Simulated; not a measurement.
# What PBE and CCSD(T) cost for ZnH3O

ZnH3O has 5 atoms, and is taken here with a charge of +1 and with spin multiplicity 1. A run at the CCSD(T)/def2-TZVPP level (137 basis functions) finished in 6.0 s, on 2 threads of an Arm Neoverse V1. Every run below took under ten seconds.

Neighbour distances: O–H 0.98 to 1.06 Å. No bond of normal length joins H3O and Zn, which come within 2.12 Å. Single points, run with an electronic-structure code. Settings: def2-TZVPP (137 functions). Each run used 2 threads of an Arm Neoverse V1.

| Method | Energy (hartree) | Correlation energy (hartree) | HOMO–LUMO gap (eV) | Wall time | Notes |
| --- | --- | --- | --- | --- | --- |
| PBE-D4 | −1855.81459 | – | – | 1.1 s |  |
| r²SCAN-D4 | −1856.09970 | – | – | 2.3 s |  |
| B3LYP-D4 | −1856.22010 | – | – | 1.6 s |  |
| PBE0-D4 | −1855.82898 | – | 5.37 | 1.4 s |  |
| ωB97M-V | −1856.02692 | – | – | 4.9 s |  |
| CCSD(T) | −1854.90377 | −0.74281 | – | 6.0 s | 10 frozen orbitals |

With matching settings and hardware, r²SCAN-D4 took about 2.2 times as long as PBE-D4, ωB97M-V about 4.6 times and CCSD(T) about 5.7 times.

The CCSD(T) run was launched with `dft run in.yaml --threads 2 --pin off --events-out ev --progress --plain --max-ram 4352MiB`.

Times are wall-clock times, each measured once on a shared host, where other jobs can slow it. The program was a development build of December 2026, and later builds may differ in speed. Unless noted, its times include a search for a lower state from other starts. The results hold for the settings shown, and need not be converged.
